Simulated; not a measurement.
# CH7FGaN at 2 levels of theory: results, times and hardware

CH7FGaN (SMILES [CH3][GaH-]([NH3+])[F]) has 11 atoms, and is taken here as neutral and with spin multiplicity 1. A run at the RPA@PBE/def2-QZVPP level (470 basis functions) needed 57 s, on 4 threads of an Intel Xeon at 2.5 GHz (Skylake/Cascade Lake). Every run below took under a minute.

Neighbour distances include: Ga–F 1.77 Å, Ga–N 2.22 Å, Ga–C 2.02 Å, Ga–H 1.55 Å. Single points, computed with an electronic-structure code.
- HF (def2-QZVPPD, 518 functions; also forces): 18 s on 4 threads of an Arm Neoverse V1; energy −2119.28990 hartree, HOMO–LUMO gap 11.44 eV, dipole 4.96 D
- RPA@PBE (def2-QZVPP, 470 functions; 12 frozen orbitals): 57 s on 4 threads of an Intel Xeon at 2.5 GHz (Skylake/Cascade Lake); energy −2121.03803 hartree, correlation energy −1.82148 hartree

No ratio is drawn from the two times, since the runs differ in hardware and settings.

The RPA@PBE/def2-QZVPP run was launched with `dft run input.yaml --threads 4 --pin off --max-ram 10800MiB --backend cpu --events-out ev --progress --plain --runs-dir out`.

Times are wall-clock times, each measured once on a shared host, where other jobs can slow it. The times of the program are those of a development build of December 2026. Unless noted, its times include a search for a lower state from other starts. The results hold for the settings shown, and need not be converged.
